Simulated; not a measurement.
# How long does CCSD(T) take for C4H10BNSi?

C4H10BNSi (SMILES CC#CB(N)C[SiH3]) has 17 atoms, and is taken here as neutral and with spin multiplicity 1. A run at the CCSD(T)/def2-SVP level (152 basis functions) took 34 s, on 4 threads of an Arm Neoverse V1.

Neighbour distances include: Si–C 1.88 Å, C–C 1.22 to 1.45 Å, B–N 1.40 Å, B–C 1.54 to 1.58 Å. Single points, run with an electronic-structure code. Each one ran with 4 threads of an Arm Neoverse V1.
- MP2 (def2-TZVPP, 368 functions; 11 frozen orbitals): 9.9 s; energy −526.57081 hartree, correlation energy −1.08582 hartree
- CCSD(T) (def2-SVP, 152 functions; 11 frozen orbitals): 34 s; energy −526.11505 hartree, correlation energy −0.99435 hartree

No cost ratio is given, since the runs differ in settings.

Another geometry was used too. Neighbour distances include: Si–C 1.90 Å, C–C 1.21 to 1.45 Å, B–N 1.39 Å, B–C 1.52 to 1.58 Å. Single point, run with an electronic-structure code. Settings: def2-SVP (152 functions); no search from other starts. r²SCAN-D4 took 2.1 s on 4 threads of an Arm Neoverse V1. Result: energy −527.11089 hartree.

The CCSD(T)/def2-SVP run was launched with `dft run input.yaml --threads 4 --pin off --max-ram 7830MiB --events-out events.jsonl --progress --plain --runs-dir runs`.

Times are wall-clock times, each measured once on a host shared with other jobs, which makes it rough. The times of the program are those of a development build of December 2026. Unless noted, its times include a search for a lower state from other starts. The results hold for the settings shown, and need not be converged.
